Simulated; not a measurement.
Na4CdP2: results and run times by method

The system is a crystal of composition Na4CdP2. A relaxation of cell and atoms at the r²SCAN level (7 atoms, 6×6×6 k mesh) finished in 93 s, on 1 thread of an Arm Neoverse V1. Every run below took under five minutes.

Starting cell: 7 atoms, space group R-3m, edges of 8.979 Å, angles of 32.2°, 26.17 Å³ per atom. Relaxations of cell and atoms, computed with an electronic-structure code. Settings: a 6×6×6 k mesh; no spin polarisation. Hardware for each run: 1 thread of an Arm Neoverse V1.

Method  Basis        Relaxed volume (Å³/atom)  Gap (eV)  Wall time
PBE     PAW, 420 eV  26.90                     0.75      52 s
r²SCAN  PAW, 500 eV  26.27                     1.18      93 s

No ratio is drawn from the two times, since the runs differ in settings.

The r²SCAN run was launched with:
    dft run input.yaml --threads 1 --pin off --max-ram 2560MiB --backend cpu --events-out ev --progress --plain --runs-dir out

Times are wall-clock times, each measured once on a host shared with other jobs, which makes it rough. The times of the program are those of a development build of December 2026. Gaps are read on the k mesh, which can miss the band edges. Results belong to these settings; their convergence is not shown here.
